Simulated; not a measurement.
# Timings for GePH: PBE, CCSDT(Q) and more

GePH has 3 atoms, and is taken here as neutral and with spin multiplicity 5, which need not be its ground state. A run at the CCSDT(Q)/cc-pVDZ level (50 basis functions) took 12 s, on 1 thread of an Arm Neoverse V2. Every run below took under a minute.

Neighbour distances: Ge–P 2.32 Å, Ge–H 1.60 Å. Single points, run with an electronic-structure code.

| Method | Basis | Energy (hartree) | Correlation energy (hartree) | Dipole (D) | Wall time | Hardware | Notes |
| --- | --- | --- | --- | --- | --- | --- | --- |
| PBE | cc-pVDZ (50 functions) | −2418.30073 | – | – | 1.4 s | 1 thread, Arm Neoverse V2 | unrestricted |
| revPBE | cc-pVDZ (50 functions) | −2418.55558 | – | – | 1.4 s | 1 thread, Arm Neoverse V2 | unrestricted |
| r²SCAN | cc-pVDZ (50 functions) | −2418.74037 | – | 0.45 | 4.1 s | 1 thread, Arm Neoverse V2 | unrestricted; also forces |
| HF | cc-pVDZ (50 functions) | −2416.56470 | – | – | 1.1 s | 1 thread, Arm Neoverse V2 | unrestricted |
| B3LYP | cc-pVDZ (50 functions) | −2418.83701 | – | – | 1.9 s | 1 thread, Arm Neoverse V2 | unrestricted |
| PBE0 | cc-pVDZ (50 functions) | −2418.38636 | – | 0.47 | 2.4 s | 1 thread, Arm Neoverse V2 | unrestricted; also forces |
| ωB97X-V | cc-pVDZ (50 functions) | −2418.51326 | – | – | 7.0 s | 1 thread, Arm Neoverse V2 | unrestricted |
| B2PLYP | cc-pVDZ (50 functions) | −2418.22411 | – | – | 1.9 s | 1 thread, Arm Neoverse V2 | 19 frozen orbitals; unrestricted |
| RPA@PBE | cc-pVDZ (50 functions) | −2416.82197 | −0.28446 | – | 1.7 s | 1 thread, Arm Neoverse V2 | 19 frozen orbitals; unrestricted |
| CCSD(T) | cc-pVDZ (50 functions) | −2416.73997 | −0.17527 | – | 4.7 s | 1 thread, Arm Neoverse V2 | 19 frozen orbitals; unrestricted; also forces |
| CCSD(T) | def2-TZVPP (104 functions) | −2416.81970 | −0.22620 | – | 10 s | 1 × NVIDIA H100 + 2 threads, AMD EPYC 7R13 (Zen 3) | 19 frozen orbitals; restricted open-shell |
| CCSDT(Q) | cc-pVDZ (50 functions) | −2416.74148 | −0.17677 | – | 12 s | 1 thread, Arm Neoverse V2 | 19 frozen orbitals; unrestricted |

No ratio to PBE/cc-pVDZ is drawn for the higher levels, because of different hardware or settings or searches for a lower state. CCSDT(Q)/cc-pVDZ lies 1.51 millihartree below CCSD(T)/cc-pVDZ.

The CCSDT(Q)/cc-pVDZ run was launched with `dft run in.yaml --threads 1 --pin off --events-out ev --progress --plain --max-ram 2393MiB`.

Times are wall-clock times, each measured once on a host shared with other jobs, which makes it rough. Other jobs may have used the GPU too. The program was a development build of December 2026, and later builds may differ in speed. Unless noted, its times include a search for a lower state from other starts. The results hold for the settings shown, and need not be converged.
